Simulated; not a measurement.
# C3H11GaGeO: results and run times by method

C3H11GaGeO (SMILES C[CH2][GeH]([GaH2])[O]C) has 17 atoms, and is taken here as neutral and with spin multiplicity 3, which need not be its ground state. A run at the r²SCAN50-D3(BJ)-ATM/aug-pcseg-2 level (555 basis functions) needed 13 s, on one NVIDIA H100 GPU and 2 threads of an AMD EPYC 7R13 (Zen 3). Every run below took under a minute.

Neighbour distances include: Ga–Ge 2.51 Å, Ge–O 1.73 Å, Ge–C 2.01 Å, C–O 1.42 Å. The geometry need not be a minimum. Single point with forces, run with an electronic-structure code. Settings: aug-pcseg-2 (555 functions); unrestricted. r²SCAN50-D3(BJ)-ATM took 13 s on one NVIDIA H100 GPU and 2 threads of an AMD EPYC 7R13 (Zen 3). Result: energy −4197.75286 hartree, dipole 3.92 D.

Another geometry was used too. Neighbour distances include: Ga–Ge 2.59 Å, Ge–O 2.00 Å, Ge–C 2.05 Å, C–O 1.29 Å. The geometry need not be a minimum. Single point with forces, computed with an electronic-structure code. Settings: cc-pVTZ-DK (360 functions); restricted open-shell. B97 took 11 s on one NVIDIA H100 GPU and 2 threads of an AMD EPYC 7R13 (Zen 3). Result: energy −4238.52279 hartree, dipole 3.84 D.

The r²SCAN50-D3(BJ)-ATM/aug-pcseg-2 run was launched with `dft run in.yaml --threads 2 --pin off --events-out ev --progress --plain --max-ram 22528MiB --backend cuda --devices 0, --max-vram 18GiB`.

Each time is the wall time of a single run on a host shared with other jobs, which makes it rough. Other jobs may have used the GPU too. The program was a development build of December 2026, and later builds may differ in speed. Unless noted, its times include a search for a lower state from other starts. Results belong to these settings; their convergence is not shown here.
